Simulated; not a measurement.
# How long does CCSD(T) take for InH2SF?

InH2SF (SMILES [F][InH][SH]) has 5 atoms, and is taken here as neutral and with spin multiplicity 1. A run at the CCSD(T)/def2-TZVPP level (151 basis functions) took 10 s, on one NVIDIA H100 GPU and 2 threads of an AMD EPYC 7R13 (Zen 3).

Neighbour distances: In–S 2.36 Å, In–F 1.95 Å, In–H 1.69 Å, S–H 1.35 Å. Single points, run with an electronic-structure code. Settings: core potential.

| Method | Basis | Energy (hartree) | Correlation energy (hartree) | HOMO–LUMO gap (eV) | Dipole (D) | Wall time | Hardware | Notes |
| --- | --- | --- | --- | --- | --- | --- | --- | --- |
| BLYP-D4 | def2-TZVPP (151 functions) | −689.44176 | – | 4.29 | – | 2.7 s | 2 threads, AMD EPYC 7R13 (Zen 3) |  |
| revPBE-D4 | def2-TZVPP (151 functions) | −689.44031 | – | 4.47 | – | 1.5 s | 2 threads, AMD EPYC 7R13 (Zen 3) |  |
| B97M-V | def2-TZVPP (151 functions) | −689.35496 | – | 4.78 | – | 6.5 s | 2 threads, AMD EPYC 7R13 (Zen 3) |  |
| r²SCAN-D4 | def2-TZVPP (151 functions) | −689.49280 | – | 4.97 | 2.00 | 3.8 s | 2 threads, AMD EPYC 7R13 (Zen 3) | also forces |
| HSE06-D4 | def2-TZVPP (151 functions) | −689.24157 | – | 5.57 | – | 2.5 s | 2 threads, AMD EPYC 7R13 (Zen 3) |  |
| PBE0-D4 | def2-TZVPP (151 functions) | −689.25458 | – | 6.33 | – | 2.7 s | 2 threads, AMD EPYC 7R13 (Zen 3) |  |
| ωB97X-V | def2-TZVPP (151 functions) | −689.37244 | – | 10.45 | – | 5.5 s | 2 threads, AMD EPYC 7R13 (Zen 3) |  |
| B2PLYP | def2-TZVPP (151 functions) | −689.09381 | – | – | – | 3.8 s | 2 threads, AMD EPYC 7R13 (Zen 3) | 10 frozen orbitals |
| RPA@PBE | def2-TZVPP (151 functions) | −688.49996 | −1.09312 | – | – | 4.9 s | 2 threads, AMD EPYC 7R13 (Zen 3) | 10 frozen orbitals |
| CCSD(T) | def2-SVP (68 functions) | −687.62665 | −0.44311 | – | – | 2.8 s | 2 threads, AMD EPYC 7R13 (Zen 3) | 10 frozen orbitals |
| CCSD(T) | def2-TZVPP (151 functions) | −688.21716 | −0.75579 | – | – | 10 s | 1 × NVIDIA H100 + 2 threads, AMD EPYC 7R13 (Zen 3) | 10 frozen orbitals |

No ratio to BLYP-D4/def2-TZVPP is drawn for the higher levels, because of different hardware or settings or possibly different loads on the hosts. A busy host probably lengthened the runs of BLYP-D4/def2-TZVPP and CCSD(T)/def2-TZVPP.

The CCSD(T)/def2-TZVPP run was launched with `dft run in.yaml --threads 2 --pin off --events-out ev --progress --plain --max-ram 32768MiB --backend cuda --devices 0, --max-vram 18GiB`.

Times are wall-clock times, each measured once on a shared host, where other jobs can slow it. Other jobs may have used the GPU too. The program was a development build of December 2026, and later builds may differ in speed. Unless noted, its times include a search for a lower state from other starts. The results hold for the settings shown, and need not be converged.
